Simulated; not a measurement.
# GaGe2H3 at 2 levels of theory: results, times and hardware

GaGe2H3 (SMILES [GaH2-]1[Ge+]=[GeH]1) has 6 atoms, and is taken here as neutral and with spin multiplicity 3, which need not be its ground state. A run at the PBE0/def2-TZVPD level (189 basis functions) needed 47 s, on 2 threads of an Arm Neoverse V2. Every run below took under a minute.

Neighbour distances: Ge–Ge 2.26 Å, Ga–Ge 2.60 to 2.65 Å, Ge–H 1.56 Å, Ga–H 1.58 Å. Single point, computed with an electronic-structure code. Settings: def2-TZVPD (189 functions); unrestricted. PBE0 took 47 s on 2 threads of an Arm Neoverse V2. Result: energy −6079.77569 hartree.

Another geometry was used too. Neighbour distances: Ge–Ge 2.23 Å, Ga–Ge 2.53 to 2.58 Å, Ge–H 1.54 Å, Ga–H 1.56 to 1.57 Å. Single point, run with an electronic-structure code. Settings: def2-SVP (111 functions); unrestricted; no search from other starts. r²SCAN-D4 took 5.4 s on 2 threads of an Arm Neoverse V2. Result: energy −6079.76376 hartree.

The PBE0/def2-TZVPD run was launched with `dft run input.yaml --threads 2 --pin off --max-ram 4350MiB --events-out events.jsonl --progress --plain --runs-dir runs`.

Times are wall-clock times, each measured once on a host shared with other jobs, which makes it rough. The times of the program are those of a development build of December 2026. Unless noted, its times include a search for a lower state from other starts. Results belong to these settings; their convergence is not shown here.
